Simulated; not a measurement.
# Timings for CH6BISi2: LDA, CCSD(T) and more

CH6BISi2 (SMILES [SiH3]C1(I)B[SiH2]1) has 11 atoms, and is taken here as neutral and with spin multiplicity 1. A run at the CCSD(T)/def2-TZVPP level (280 basis functions) took 2.3 min, on 4 threads of an AMD EPYC 9R45 (Zen 5).

Neighbour distances include: C–I 2.14 Å, Si–C 1.89 to 1.92 Å, B–Si 1.95 Å, B–C 1.49 Å. Single points, computed with an electronic-structure code. Settings: core potential. Hardware for each run: 4 threads of an AMD EPYC 9R45 (Zen 5).

| Method | Basis | Energy (hartree) | Correlation energy (hartree) | HOMO–LUMO gap (eV) | Dipole (D) | Wall time | Notes |
| --- | --- | --- | --- | --- | --- | --- | --- |
| LDA | def2-TZVPP (280 functions) | −939.81477 | – | 2.32 | – | 1.1 s |  |
| revPBE-D4 | def2-TZVPP (280 functions) | −943.16338 | – | 2.44 | – | 1.6 s |  |
| B97M-V | def2-TZVPP (280 functions) | −943.08390 | – | 2.84 | – | 5.5 s |  |
| r²SCAN-D4 | def2-TZVPP (280 functions) | −943.25368 | – | 2.78 | 1.29 | 3.1 s | also forces |
| CAM-B3LYP-D4 | def2-TZVPP (280 functions) | −943.20490 | – | 6.56 | – | 3.1 s |  |
| HSE06-D4 | def2-TZVPP (280 functions) | −942.90239 | – | 3.49 | – | 2.8 s |  |
| PBE0-D4 | def2-TZVPP (280 functions) | −942.92214 | – | 4.25 | – | 2.4 s |  |
| PBE-QIDH | def2-TZVPP (280 functions) | −942.57702 | – | – | – | 4.5 s | 16 frozen orbitals |
| MP2 | def2-QZVPP (516 functions) | −941.77822 | −1.22009 | – | – | 20 s | 16 frozen orbitals |
| RPA@PBE | def2-TZVPP (280 functions) | −942.02758 | −1.55826 | – | – | 4.5 s | 16 frozen orbitals |
| CCSD(T) | def2-TZVPP (280 functions) | −941.60570 | −1.06960 | – | – | 2.3 min | 16 frozen orbitals |

With matching settings and hardware, PBE-QIDH/def2-TZVPP took about 4.3 times as long as LDA/def2-TZVPP, RPA@PBE/def2-TZVPP about 4.3 times and CCSD(T)/def2-TZVPP about 130 times. No ratio to LDA/def2-TZVPP is drawn for r²SCAN-D4/def2-TZVPP or MP2/def2-QZVPP, since the runs differ in settings.

Each time is the wall time of a single run on a shared host, where other jobs can slow it. The program was a development build of December 2026, and later builds may differ in speed. Unless noted, its times include a search for a lower state from other starts. The results hold for the settings shown, and need not be converged.
